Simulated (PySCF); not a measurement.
# Timings for C2H9GeNOSi: KT3, B3LYP and more

C2H9GeNOSi (SMILES CC(=O)[SiH2][NH][GeH3]) has 15 atoms, and is taken here as neutral and with spin multiplicity 1. An NMR calculation at the B3LYP/pcSseg-1 level (178 basis functions) finished in 19 s in PySCF, on 1 thread of an Arm Neoverse V1.

Neighbour distances include: Ge–N 1.82 Å, Si–N 1.73 Å, Si–C 1.92 Å, C–O 1.21 Å. NMR calculations, run with PySCF 2.14.0 (with in-house routines). Settings: density fitting. Each run used 1 thread of an Arm Neoverse V1.

| Method | Basis | Mean C shielding (ppm) | Mean H shielding (ppm) | HOMO–LUMO gap (eV) | Wall time | Notes |
| --- | --- | --- | --- | --- | --- | --- |
| KT3 | def2-SVP (151 functions) | 68.7 | 28.63 | 3.20 | 25 s |  |
| B3LYP | pcSseg-1 (178 functions) | 39.2 | 28.55 | 5.11 | 19 s | also field gradients |
| HSE06 | pcSseg-1 (178 functions) | 39.1 | 28.25 | 4.89 | 38 s | continuum solvent, acetone; also field gradients and a triplet excitation |
| PBE0 | pcSseg-1 (178 functions) | 44.7 | 28.39 | 5.57 | 33 s | also field gradients and fields on a grid |

No ratio to KT3/def2-SVP is drawn for B3LYP/pcSseg-1, HSE06/pcSseg-1 or PBE0/pcSseg-1, since the runs differ in settings.

Each time is the wall time of a single run on a shared host, where other jobs can slow it. Results belong to these settings; their convergence is not shown here.
